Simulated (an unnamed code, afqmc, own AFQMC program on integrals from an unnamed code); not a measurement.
# AFQMC/CISD for CO

CO has 2 atoms, and is taken here as neutral and with spin multiplicity 3, which need not be its ground state.

Neighbour distances: C–O 1.20 Å. Single points, run with the unnamed code.

| Method | Basis | Energy (hartree) | Correlation energy (hartree) | Wall time | Hardware | Notes |
| --- | --- | --- | --- | --- | --- | --- |
| PBE | cc-pVDZ (28 functions) | −112.98573 | – | 0.67 s | 1 thread, AMD EPYC 7R13 (Zen 3) | unrestricted |
| r²SCAN | cc-pVDZ (28 functions) | −113.05562 | – | 0.82 s | 1 thread, AMD EPYC 7R13 (Zen 3) | unrestricted |
| HF | cc-pVDZ (28 functions) | −112.55741 | – | 0.18 s | 1 thread, AMD EPYC 7R13 (Zen 3) | unrestricted |
| B3LYP | cc-pVDZ (28 functions) | −113.10578 | – | 0.33 s | 1 thread, AMD EPYC 7R13 (Zen 3) | unrestricted |
| PBE0 | cc-pVDZ (28 functions) | −112.98257 | – | 0.36 s | 1 thread, AMD EPYC 7R13 (Zen 3) | unrestricted |
| ωB97M-V | cc-pVDZ (28 functions) | −113.07113 | – | 1.0 s | 1 thread, AMD EPYC 7R13 (Zen 3) | unrestricted |
| B2PLYP | cc-pVDZ (28 functions) | −113.01051 | – | 0.39 s | 1 thread, AMD EPYC 7R13 (Zen 3) | 2 frozen orbitals; unrestricted |
| MP2 | 6-31++G** (38 functions) | −112.81498 | −0.27428 | 0.63 s | 1 thread, AMD EPYC 7B13 (Zen 3) | no frozen orbitals; restricted open-shell |
| RPA@PBE | cc-pVDZ (28 functions) | −112.94645 | −0.41567 | 0.79 s | 1 thread, AMD EPYC 7R13 (Zen 3) | 2 frozen orbitals; unrestricted |
| MRCISD+Q(6,7) | cc-pVDZ (28 functions) | −112.83278 | – | 9.0 s | 1 thread, AMD EPYC 7B13 (Zen 3) | frozen core; restricted open-shell |
| CCSD(T) | cc-pVDZ (28 functions) | −112.83228 | −0.27487 | 1.1 s | 1 thread, AMD EPYC 7R13 (Zen 3) | 2 frozen orbitals; unrestricted |
| CCSD(T) | def2-QZVPP (114 functions) | −112.96552 | −0.36503 | 4.2 s | 1 × NVIDIA H100 + 1 thread, AMD EPYC 7R13 (Zen 3) | 2 frozen orbitals; unrestricted |
| CCSDT | 6-31G (18 functions) | −112.74941 | −0.20274 | 3.1 s | 1 thread, Arm Neoverse V1 | no frozen orbitals; restricted open-shell; scalar-relativistic |
| CCSDT(Q) | cc-pVDZ (28 functions) | −112.83509 | −0.27768 | 7.0 s | 1 thread, AMD EPYC 7R13 (Zen 3) | 2 frozen orbitals; unrestricted |
| CCSDTQ | cc-pVDZ (28 functions) | −112.83471 | −0.27730 | 49 s | 1 × NVIDIA H100 + 2 threads, AMD EPYC 7R13 (Zen 3) | 2 frozen orbitals; unrestricted |
| full CI | 6-31G (18 functions) | −112.68528 | – | 5.5 s | 1 × NVIDIA H100 + 1 thread, AMD EPYC 7R13 (Zen 3) | 2 frozen orbitals; restricted open-shell |

No ratio to PBE/cc-pVDZ is drawn for the higher levels, because of different hardware or settings or searches for a lower state. ⟨S²⟩ of the unrestricted determinant reaches 2.20, against 2.00 for a pure spin state. CCSDTQ/cc-pVDZ lies 2.43 millihartree below CCSD(T)/cc-pVDZ. The T1 diagnostic reaches 0.057, so coupled cluster is less dependable here than usual.

Another geometry was used too. Neighbour distances: C–O 1.16 Å. Single points, run with the unnamed code. Settings: aug-cc-pVTZ (92 functions); unrestricted. Each one ran with one NVIDIA H100 GPU and 2 threads of an AMD EPYC 7R13 (Zen 3).

| Method | Energy (hartree) | Correlation energy (hartree) | Dipole (D) | Wall time | Notes |
| --- | --- | --- | --- | --- | --- |
| PBE | −113.01876 | – | – | 2.9 s |  |
| r²SCAN | −113.08835 | – | 1.29 | 1.7 s | also forces |
| B3LYP | −113.14046 | – | – | 1.9 s |  |
| B2PLYP | −113.06460 | – | – | 2.7 s | 2 frozen orbitals |
| RPA@PBE | −113.09620 | −0.53401 | – | 6.5 s | 2 frozen orbitals |

No ratio to PBE is drawn for the higher levels, because of different settings or searches for a lower state.

Neighbour distances: C–O 1.20 Å. Single point, run with afqmc (an in-house AFQMC program). Settings: cc-pVQZ (110 functions); unrestricted; 10 correlated electrons; integrals made beforehand; AFQMC/CISD (phaseless, with the CISD trial state; statistical error 0.52 millihartree) on one NVIDIA H100 GPU and 2 threads of an AMD EPYC 7R13 (Zen 3). Result: energy −112.96556 hartree.

Neighbour distances at the start: C–O 1.20 Å. Geometry optimisations, run with the unnamed code. Settings: def2-TZVPP (62 functions); unrestricted.

| Method | Energy (hartree) | Correlation energy (hartree) | Dipole (D) | Wall time | Hardware | Notes |
| --- | --- | --- | --- | --- | --- | --- |
| PBE-D4 | −113.02648 | – | 1.22 | 6.8 s | 1 thread, Arm Neoverse V1 |  |
| r²SCAN-D4 | −113.09426 | – | 1.45 | 8.5 s | 1 thread, Arm Neoverse V1 |  |
| B3LYP-D4 | −113.14710 | – | 1.42 | 3.3 s | 1 thread, Arm Neoverse V1 |  |
| B2PLYP | −113.06939 | – | – | 14 s | 1 thread, Arm Neoverse V1 | 2 frozen orbitals |
| MP2 | −112.90392 | −0.30867 | – | 4.0 s | 1 thread, Arm Neoverse V2 | 2 frozen orbitals |

No ratio to PBE-D4 is drawn for the higher levels, because of different hardware or settings or possibly different numbers of steps.

The AFQMC/CISD/cc-pVQZ run was launched with `afqmc ham --method phaseless --trial cisd --walkers 200 --populations 10 --least-time 60 --time-step 0.005 --steps-per-block 50 --equilibration-blocks 28 --max-blocks 4000 --target-error 0.00019 --factor-cut 1e-05 --start spin_pure --seed 63 --release-times 0.24,0.51,0.99,1.62,2.4 --release-step 0.03 --release-every 3 --taylor-order 6`.

Each time is the wall time of a single run on a host shared with other jobs, which makes it rough. Other jobs may have used the GPU too. The times of the unnamed code are those of a development build of December 2026. Unless noted, its times include a search for a lower state from other starts. The results hold for the settings shown, and need not be converged.
